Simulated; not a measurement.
Si72N97 at 3 levels of theory: results, times and hardware

The system is a supercell of composition Si72N97. A run at the HSE06 level (169 atoms, 1×1×1 shifted k mesh) finished in 2.2 min, on one NVIDIA GB200 GPU and 8 threads of an Arm Neoverse V2.

Cell: 169 atoms, edges of 15.249, 15.249 and 8.731 Å, angles of 90°, 90° and 120°, 10.40 Å³ per atom. Single points with forces, populations and analysis of states, computed with an electronic-structure code. Settings: a 1×1×1 shifted k mesh; spin-polarised; symmetry off.

Method  Basis        Gap (eV)  Largest force (eV/Å)  Net moment (μB)  Wall time  Hardware
PBE     PAW, 420 eV  1.25      0.275                 1.00             22 s       1 × NVIDIA H100 + 4 threads, AMD EPYC 7R13 (Zen 3)
r²SCAN  PAW, 500 eV  2.01      0.209                 1.00             33 s       1 × NVIDIA H100 + 4 threads, AMD EPYC 7R13 (Zen 3)
HSE06   PAW, 420 eV  3.12      0.279                 1.00             2.2 min    1 × NVIDIA GB200 + 8 threads, Arm Neoverse V2

No ratio to PBE is drawn for r²SCAN or HSE06, since the runs differ in hardware or settings. From PBE to HSE06 the gap goes from 1.25 to 3.12 eV.

The HSE06 run was launched with:
    dft run in.yaml --threads 8 --pin off --max-ram 118750MiB --runs-dir r --events-out ev --progress --plain --backend cuda --devices 0, --max-vram 170GiB

Times are wall-clock times, each measured once on a shared host, where other jobs can slow it. Other jobs may have used the GPU too. The times of the program are those of a development build of December 2026. With spin, its times can include a search for a lower state. Gaps lie between the cell's highest filled and lowest empty level on the k mesh. The 1×1×1 mesh is coarse, and a denser one would cost more. The results hold for the settings shown, and need not be converged.
